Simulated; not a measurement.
# The cost of calculations on HfRu2Ga

The system is a crystal of composition HfRu2Ga. A relaxation of cell and atoms at the r²SCAN level (4 atoms, 12×12×12 k mesh) needed 2.1 min, on 1 thread of an Arm Neoverse V2. Every run below took under five minutes.

Starting cell: 4 atoms, space group Fm-3m, edges of 4.443 Å, angles of 60°, 15.51 Å³ per atom. Relaxations of cell and atoms, run with an electronic-structure code. Settings: a 12×12×12 k mesh; no spin polarisation.

| Method | Basis | Relaxed volume (Å³/atom) | Gap (eV) | Wall time | Hardware |
| --- | --- | --- | --- | --- | --- |
| PBE | PAW, 420 eV | 15.50 | none | 48 s | 1 thread, Arm Neoverse V1 |
| r²SCAN | PAW, 500 eV | 15.15 | none | 2.1 min | 1 thread, Arm Neoverse V2 |

No ratio is drawn from the two times, since the runs differ in hardware and settings.

The r²SCAN run was launched with `dft run input.yaml --threads 1 --pin off --max-ram 2560MiB --backend cpu --events-out ev --progress --plain --runs-dir out`.

Each time is the wall time of a single run on a shared host, where other jobs can slow it. The times of the program are those of a development build of December 2026. The results hold for the settings shown, and need not be converged.
